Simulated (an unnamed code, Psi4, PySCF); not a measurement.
SiF2 at 19 levels of theory: results, times and hardware

SiF2 has 3 atoms, and is taken here with a charge of +1 and with spin multiplicity 2. A run at the CCSD(T)/def2-QZVPP level (184 basis functions) finished in 16 s in the unnamed code, on 4 threads of an Arm Neoverse V2.

Neighbour distances: Si–F 1.60 Å. Single points, computed with the unnamed code.

Method           Basis                       Energy (hartree)  Correlation energy (hartree)  Wall time  Hardware                                            Notes
PBE              cc-pVDZ (46 functions)      −488.53304        –                             1.1 s      1 thread, Arm Neoverse V1                           unrestricted
r²SCAN           cc-pVDZ (46 functions)      −488.75776        –                             3.0 s      1 thread, Arm Neoverse V1                           unrestricted
HF               cc-pVDZ (46 functions)      −487.52512        –                             0.36 s     1 thread, Arm Neoverse V1                           unrestricted
B3LYP            cc-pVDZ (46 functions)      −488.87786        –                             1.6 s      1 thread, Arm Neoverse V1                           unrestricted
PBE0             cc-pVDZ (46 functions)      −488.54955        –                             1.6 s      1 thread, Arm Neoverse V1                           unrestricted
ωB97M-V          cc-pVDZ (46 functions)      −488.80404        –                             7.0 s      1 thread, Arm Neoverse V1                           unrestricted
PBE-QIDH         cc-pVDZ (46 functions)      −488.39014        –                             2.0 s      1 thread, Arm Neoverse V1                           7 frozen orbitals; unrestricted
MP2              cc-pVDZ (46 functions)      −487.96601        −0.44088                      2.4 s      1 thread, Arm Neoverse V1                           7 frozen orbitals; unrestricted; also forces
RPA@PBE          cc-pVDZ (46 functions)      −488.14716        −0.66404                      2.0 s      1 thread, Arm Neoverse V1                           7 frozen orbitals; unrestricted
SC-NEVPT2(13,8)  cc-pVDZ (46 functions)      −487.93465        –                             2.4 s      1 thread, Arm Neoverse V1                           frozen core; restricted open-shell; no search from other starts
CCSD(T)          cc-pVDZ (46 functions)      −487.97907        −0.45394                      1.9 s      1 thread, Arm Neoverse V1                           7 frozen orbitals; unrestricted
CCSD(T)          def2-TZVPP (104 functions)  −488.23830        −0.59127                      18 s       1 × NVIDIA H100 + 2 threads, AMD EPYC 7R13 (Zen 3)  7 frozen orbitals; unrestricted
CCSD(T)          def2-QZVPP (184 functions)  −488.30972        −0.64353                      16 s       4 threads, Arm Neoverse V2                          7 frozen orbitals; unrestricted
CCSDT            STO-3G (19 functions)       −481.56020        −0.11924                      1.2 s      1 thread, Arm Neoverse V1                           7 frozen orbitals; restricted open-shell
CCSDT(Q)         cc-pVDZ (46 functions)      −487.98115        −0.45603                      53 s       1 thread, Arm Neoverse V1                           7 frozen orbitals; unrestricted

No ratio to PBE/cc-pVDZ is drawn for the higher levels, because of different hardware or settings or searches for a lower state. CCSDT(Q)/cc-pVDZ lies 2.08 millihartree below CCSD(T)/cc-pVDZ.

Neighbour distances: Si–F 1.60 Å. Single points, run with Psi4 1.11. Settings: def2-TZVP (99 functions); unrestricted.

Method      Energy (hartree)  Correlation energy (hartree)  Hardware                                                     Notes
PBE         −488.64189        –                             1 thread, Intel Xeon Platinum 8223CL (Skylake/Cascade Lake)  also forces
r²SCAN      −488.86734        –                             1 thread, Intel Xeon 6975P-C (Granite Rapids)
HF          −487.63759        –                             1 thread, Intel Xeon Platinum 8488C (Sapphire Rapids)        also forces
ωB97M-V     −488.91150        –                             1 thread, Intel Xeon 6975P-C (Granite Rapids)
DSD-PBEP86  −488.44231        –                             1 thread, Intel Xeon 6975P-C (Granite Rapids)                7 frozen orbitals; density fitting for correlation
MP2         −488.20889        −0.57131                      1 thread, Intel Xeon Platinum 8488C (Sapphire Rapids)        7 frozen orbitals
MP3         −488.19929        −0.56170                      1 thread, Intel Xeon 6975P-C (Granite Rapids)                7 frozen orbitals
CCSD        −488.20879        −0.57121                      1 thread, Intel Xeon 6975P-C (Granite Rapids)                7 frozen orbitals

No ratio to PBE is drawn for the higher levels, since the runs differ in hardware and settings. MP2 gives 100 % of the correlation energy of CCSD.

The geometry is the same as just above. Single points, run with PySCF 2.14.0. Settings: STO-6G (19 functions); unrestricted. Each one ran with 1 thread of an Intel Xeon 6975P-C (Granite Rapids).

Method   Energy (hartree)  Correlation energy (hartree)  Notes
PBE      −486.48963        –
r²SCAN   −486.77299        –
PBE0     −486.53890        –
B2PLYP   −486.47674        –                             7 frozen orbitals
MP2      −485.65397        −0.08027                      7 frozen orbitals
CISD     −485.67175        −0.09805                      7 frozen orbitals
CCSD(T)  −485.68474        −0.11104                      7 frozen orbitals
CCSDT    −485.68673        −0.11303                      7 frozen orbitals

CCSDT lies 1.99 millihartree below CCSD(T).

The geometry is the same as just above. Single points, computed with the unnamed code. Settings: unrestricted. Hardware for each run: 1 thread of an Arm Neoverse V1.

Method   Basis                     Energy (hartree)  Wall time  Notes
PBE      def2-TZVP (99 functions)  −488.64189        5.7 s
full CI  STO-3G (19 functions)     −481.55938        0.79 s     7 frozen orbitals

No cost ratio is given, since the runs differ in settings.

The CCSD(T)/def2-QZVPP run was launched with:
    dft run in.yaml --threads 4 --pin off --events-out ev --progress --plain --max-ram 9574MiB

Each time is the wall time of a single run on a shared host, where other jobs can slow it. Other jobs may have used the GPU too. The unnamed code was a development build of December 2026, and later builds may differ in speed. Unless noted, its times include a search for a lower state from other starts. Results belong to these settings; their convergence is not shown here.
